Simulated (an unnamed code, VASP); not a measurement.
# Sn at 8 levels of theory: results, times and hardware

The system is a crystal of composition Sn. A relaxation of cell and atoms at the B3LYP level (2 atoms, 5×5×5 k mesh) took 6.7 min in the unnamed code, on 2 threads of an Intel Xeon at 2.5 GHz (Skylake/Cascade Lake).

Starting cell: 2 atoms, space group I4_1/amd, edges of 4.455 Å, angles of 97.4°, 97.4° and 137.9°, 27.65 Å³ per atom. Relaxations of cell and atoms, computed with the unnamed code. Settings: no spin polarisation.

| Method | Basis | k mesh | Relaxed volume (Å³/atom) | Gap (eV) | Wall time | Hardware | Notes |
| --- | --- | --- | --- | --- | --- | --- | --- |
| PBE | PAW, 420 eV | 9×9×9 | 28.43 | none | 32 s | 2 threads, Intel Xeon at 2.5 GHz (Skylake/Cascade Lake) | also fields on a grid |
| r²SCAN | PAW, 500 eV | 9×9×9 | 27.60 | none | 25 s | 2 threads, Arm Neoverse V1 |  |
| HF | PAW, 420 eV | 5×5×5 | 29.03 | none | 8.2 min | 2 threads, Intel Xeon at 2.5 GHz (Skylake/Cascade Lake) | also fields on a grid |
| B3LYP | PAW, 420 eV | 5×5×5 | 29.56 | none | 6.7 min | 2 threads, Intel Xeon at 2.5 GHz (Skylake/Cascade Lake) |  |
| HSE06 | PAW, 420 eV | 5×5×5 | 27.46 | none | 6.7 min | 2 threads, Intel Xeon at 2.5 GHz (Skylake/Cascade Lake) | also fields on a grid |
| PBEsol0 | PAW, 420 eV | 5×5×5 | 26.49 | none | 9.3 min | 2 threads, Intel Xeon at 2.5 GHz (Skylake/Cascade Lake) | also fields on a grid |

No ratio to PBE is drawn for the higher levels, since the runs differ in hardware or settings.

The cell is the same as at the start above. Single points with forces and stress, run with VASP 6.6.1. Settings: plane waves to 520 eV with PAW (Sn_d); no spin polarisation.

| Method | k mesh | Gap (eV) | Pressure (GPa) | Hardware | Notes |
| --- | --- | --- | --- | --- | --- |
| PBEsol | 9×9×9 | none | −1.5 | 1 MPI rank, AMD EPYC 7R13 (Zen 3) | also fields on a grid |
| r²SCAN | 9×9×9 | none | −0.1 | 1 MPI rank, AMD EPYC 7R13 (Zen 3) | also fields on a grid |
| PBE0 | 5×5×5 | none | −0.5 | 2 MPI ranks, Intel Xeon Platinum 8375C (Ice Lake) |  |

The cell is the same as above. Single points with forces and stress, run with the unnamed code. Settings: no spin polarisation.

| Method | Basis | k mesh | Gap (eV) | Pressure (GPa) | Wall time | Hardware |
| --- | --- | --- | --- | --- | --- | --- |
| PBE | all-electron LAPW | 5×5×5 | none | 1.8 | 2.1 s | 1 thread, Intel Xeon 6975P-C (Granite Rapids) |
| PBE0 | PAW, 420 eV | 6×6×6 | none | −1.0 | 42 s | 1 × NVIDIA H100 + 2 threads, AMD EPYC 7R13 (Zen 3) |

No ratio is drawn from the two times, since the runs differ in hardware and settings.

The B3LYP run was launched with `dft run input.yaml --threads 2 --pin off --max-ram 5632MiB --backend cpu --events-out ev --progress --plain --runs-dir out`.

Times are wall-clock times, each measured once on a shared host, where other jobs can slow it. Other jobs may have used the GPU too. The unnamed code was a development build of December 2026, and later builds may differ in speed. Results belong to these settings; their convergence is not shown here.
